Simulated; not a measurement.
# How long does PBE0 take for CH4BeSi?

CH4BeSi (SMILES [BeH][CH]=[SiH2]) has 7 atoms, and is taken here as neutral and with spin multiplicity 3, which need not be its ground state. A run at the PBE0/def2-TZVPD level (138 basis functions) took 9.9 s, on 1 thread of an Intel Xeon at 2.5 GHz (Skylake/Cascade Lake).

Neighbour distances include: Si–C 1.73 Å, Be–C 1.65 Å, Si–H 1.49 to 1.50 Å, C–H 1.11 Å. Single point, run with an electronic-structure code. Settings: def2-TZVPD (138 functions); unrestricted. PBE0 took 9.9 s on 1 thread of an Intel Xeon at 2.5 GHz (Skylake/Cascade Lake). Result: energy −344.41193 hartree.

Another geometry was used too. Neighbour distances include: Si–C 1.76 Å, Be–C 1.68 Å, Si–H 1.46 Å, C–H 1.09 Å. Single point, run with an electronic-structure code. Settings: def2-SVP (61 functions); unrestricted; no search from other starts. r²SCAN-D4 took 3.9 s on 1 thread of an Intel Xeon at 2.5 GHz (Skylake/Cascade Lake). Result: energy −344.39493 hartree.

The PBE0/def2-TZVPD run was launched with `dft run input.yaml --threads 1 --pin off --max-ram 2610MiB --events-out events.jsonl --progress --plain --runs-dir runs`.

Times are wall-clock times, each measured once on a host shared with other jobs, which makes it rough. The program was a development build of December 2026, and later builds may differ in speed. Unless noted, its times include a search for a lower state from other starts. Results belong to these settings; their convergence is not shown here.
